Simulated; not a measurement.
# What PBE and B2PLYP cost for Zn13H30Se13

Zn13H30Se13 has 56 atoms, and is taken here as neutral and with spin multiplicity 3, which need not be its ground state. A run at the B2PLYP/6-31G level (762 basis functions) took 2.6 min, on one NVIDIA H100 GPU and 11 threads of an AMD EPYC 7R13 (Zen 3). Every run below took under five minutes.

Neighbour distances: Zn–Se 2.42 to 2.81 Å, Zn–Zn 2.73 Å, Se–H 1.48 to 1.50 Å, Zn–H 1.55 to 1.75 Å. Single points, run with an electronic-structure code. Settings: def2-SVP (969 functions); unrestricted; no search from other starts; density fitting. Each one ran with one NVIDIA H100 GPU and 11 threads of an AMD EPYC 7R13 (Zen 3).

| Method | Energy (hartree) | Wall time | Notes |
| --- | --- | --- | --- |
| PBE-D4 | −54355.39981 | 15 s | started from an earlier run |
| PBE0-D4 | −54356.76905 | 86 s |  |

No ratio is drawn from the two times, since the runs differ in settings.

Another geometry was used too. Neighbour distances: Zn–Se 2.09 to 2.94 Å, Zn–Zn 2.73 to 2.88 Å, Se–H 1.19 to 1.78 Å, Zn–H 1.01 to 1.78 Å. No bond of normal length joins Zn13H28Se13, H and H, which come within 1.94 Å. The geometry need not be a minimum. Single point with forces, run with an electronic-structure code. Settings: 6-31G (762 functions); unrestricted; no search from other starts; density fitting. B2PLYP (182 frozen orbitals) took 2.6 min on one NVIDIA H100 GPU and 11 threads of an AMD EPYC 7R13 (Zen 3). Result: energy −54351.13052 hartree.

The B2PLYP/6-31G run was launched with `dft run in.yaml --threads 11 --pin off --events-out ev --progress --plain --max-ram 110592MiB --backend cuda --devices 0, --max-vram 75GiB`.

Times are wall-clock times, each measured once on a host shared with other jobs, which makes it rough. The times of the program are those of a development build of December 2026. Results belong to these settings; their convergence is not shown here.
